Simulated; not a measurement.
# Timings for C2H6BN: PBE, PBE0 and more

C2H6BN has 10 atoms, and is taken here as neutral and with spin multiplicity 3, which need not be its ground state. A run at the PBE0-D4/def2-TZVP level (160 basis functions) finished in 18 s, on 4 threads of an Intel Xeon at 2.5 GHz. Every run below took under a minute.

Neighbour distances include: C–N 1.16 Å, B–N 1.53 Å, C–C 1.45 Å, C–H 1.10 Å. Single points, computed with an electronic-structure code. Settings: def2-TZVP (160 functions); unrestricted; no search from other starts. Each one ran with 4 threads of an Intel Xeon at 2.5 GHz.
- PBE-D4 (started from an earlier run): 9.6 s; energy −159.04551 hartree
- r²SCAN-D4 (started from an earlier run): 14 s; energy −159.15978 hartree
- PBE0-D4: 18 s; energy −159.05406 hartree

No ratio to PBE-D4 is drawn for r²SCAN-D4 or PBE0-D4, because of different settings or a start from an earlier run.

The PBE0-D4 run was launched with `dft run in.yaml --threads 4 --pin off --events-out ev --progress --plain --max-ram 3916MiB`.

Times are wall-clock times, each measured once on a shared host, where other jobs can slow it. The times of the program are those of a development build of December 2026. Results belong to these settings; their convergence is not shown here.
